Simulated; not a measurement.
# BH3O2ClF: results and run times by method

BH3O2ClF has 8 atoms, and is taken here as neutral and with spin multiplicity 1. A geometry optimisation at the CAM-B3LYP-D4/def2-SVP level (89 basis functions) finished in 24 s, on 4 threads of an Arm Neoverse V1. Every run below took under a minute.

Neighbour distances at the start: B–Cl 1.77 Å, B–O 1.34 to 1.39 Å, F–H 0.93 Å, O–H 0.96 to 0.97 Å. No bond of normal length joins BH2O2Cl and HF, which come within 2.20 Å. Geometry optimisation, run with an electronic-structure code. Settings: def2-SVP (89 functions). CAM-B3LYP-D4 took 24 s on 4 threads of an Arm Neoverse V1. Result: energy −736.88622 hartree, dipole 2.83 D.

Neighbour distances at the start: B–Cl 1.77 Å, B–O 1.35 to 1.39 Å, F–H 0.93 Å, O–H 0.97 Å. No bond of normal length joins BH2O2Cl and HF, which come within 2.21 Å. Geometry optimisation, run with an electronic-structure code. Settings: def2-SVP (89 functions). r²SCAN-D4 took 52 s on 2 threads of an AMD EPYC 7R43 (Zen 3). Result: energy −736.79508 hartree, dipole 2.78 D.

The CAM-B3LYP-D4 run was launched with `dft run input.yaml --threads 4 --pin off --max-ram 5120MiB --backend cpu --events-out ev --progress --plain --runs-dir out`.

Times are wall-clock times, each measured once on a shared host, where other jobs can slow it. The times of the program are those of a development build of December 2026. Unless noted, its times include a search for a lower state from other starts. Results belong to these settings; their convergence is not shown here.
